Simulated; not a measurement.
What r²SCAN and CCSD(T) cost for CH6GeO2Si

CH6GeO2Si (SMILES O=[CH][GeH]([OH])[SiH3]) has 11 atoms, and is taken here as neutral and with spin multiplicity 1. A run at the CCSD(T)/def2-SVP level (122 basis functions) finished in 17 s, on 2 threads of an Intel Xeon Platinum 8488C (Sapphire Rapids).

Neighbour distances include: Ge–Si 2.38 Å, Ge–O 1.79 Å, Ge–C 2.01 Å, C–O 1.21 Å. Single points, computed with an electronic-structure code. Each one ran with 2 threads of an Intel Xeon Platinum 8488C (Sapphire Rapids).

Method   Basis                       Energy (hartree)  Correlation energy (hartree)  Wall time  Notes
MP2      def2-TZVPP (267 functions)  −2556.48694       −1.01148                      7.8 s      17 frozen orbitals
CCSD(T)  def2-SVP (122 functions)    −2555.76414       −0.89383                      17 s       17 frozen orbitals

No cost ratio is given, since the runs differ in settings.

Another geometry was used too. Neighbour distances include: Ge–Si 2.37 Å, Ge–O 1.77 Å, Ge–C 2.03 Å, C–O 1.20 Å. Single point, computed with an electronic-structure code. Settings: def2-SVP (122 functions); no search from other starts. r²SCAN-D4 took 1.6 s on 2 threads of an Intel Xeon Platinum 8488C (Sapphire Rapids). Result: energy −2558.01223 hartree, HOMO–LUMO gap 3.17 eV.

The CCSD(T)/def2-SVP run was launched with:
    dft run input.yaml --threads 2 --pin off --max-ram 5220MiB --events-out events.jsonl --progress --plain --runs-dir runs

Times are wall-clock times, each measured once on a shared host, where other jobs can slow it. The times of the program are those of a development build of December 2026. Unless noted, its times include a search for a lower state from other starts. Results belong to these settings; their convergence is not shown here.
